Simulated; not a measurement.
The cost of calculations on C2H8OSi

C2H8OSi has 12 atoms, and is taken here as neutral and with spin multiplicity 3, which need not be its ground state. A run at the PBE0-D4/def2-TZVP level (178 basis functions) took 9.1 s, on 4 threads of an Intel Xeon at 2.5 GHz. Every run below took under ten seconds.

Neighbour distances include: Si–O 1.67 Å, C–O 1.42 Å, C–C 1.51 Å, Si–H 1.49 to 1.50 Å. Single points, computed with an electronic-structure code. Settings: def2-TZVP (178 functions); unrestricted; no search from other starts. Each run used 4 threads of an Intel Xeon at 2.5 GHz.

Method     Energy (hartree)  Wall time  Notes
PBE-D4     −445.26584        4.4 s      started from an earlier run
r²SCAN-D4  −445.48662        8.5 s      started from an earlier run
PBE0-D4    −445.29458        9.1 s

No ratio to PBE-D4 is drawn for r²SCAN-D4 or PBE0-D4, because of different settings or a start from an earlier run.

The PBE0-D4 run was launched with:
    dft run in.yaml --threads 4 --pin off --events-out ev --progress --plain --max-ram 3916MiB

Each time is the wall time of a single run on a shared host, where other jobs can slow it. The program was a development build of December 2026, and later builds may differ in speed. The results hold for the settings shown, and need not be converged.
